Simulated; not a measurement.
Timings for C2HBSi: r²SCAN, CCSD(T) and more

C2HBSi (SMILES B1C2=[Si]=C12) has 5 atoms, and is taken here as neutral and with spin multiplicity 1. A run at the CCSD(T)/def2-TZVPP level (149 basis functions) took 36 s, on 1 thread of an Intel Xeon at 2.5 GHz (Skylake/Cascade Lake).

Neighbour distances: Si–C 1.83 Å, C–C 1.46 Å, B–C 1.48 Å, B–H 1.19 Å. Single points, computed with an electronic-structure code. Each run used 1 thread of an Intel Xeon at 2.5 GHz (Skylake/Cascade Lake).

Method   Basis                       Energy (hartree)  Correlation energy (hartree)  HOMO–LUMO gap (eV)  Dipole (D)  Wall time  Notes
PBE0     def2-TZVPD (163 functions)  −390.80311        –                             4.43                0.70        9.6 s      also forces
CCSD(T)  def2-TZVPP (149 functions)  −390.36776        −0.52437                      –                   –           36 s       8 frozen orbitals

No ratio is drawn from the two times, since the runs differ in settings.

Another geometry was used too. Neighbour distances: Si–C 1.88 Å, C–C 1.52 Å, B–C 1.48 Å, B–H 1.15 Å. Single point, computed with an electronic-structure code. Settings: def2-SVP (65 functions); no search from other starts. r²SCAN-D4 took 2.6 s on 1 thread of an Intel Xeon at 2.5 GHz (Skylake/Cascade Lake). Result: energy −390.74764 hartree.

The CCSD(T)/def2-TZVPP run was launched with:
    dft run input.yaml --threads 1 --pin off --max-ram 2610MiB --events-out events.jsonl --progress --plain --runs-dir runs

Times are wall-clock times, each measured once on a host shared with other jobs, which makes it rough. The times of the program are those of a development build of December 2026. Unless noted, its times include a search for a lower state from other starts. Results belong to these settings; their convergence is not shown here.
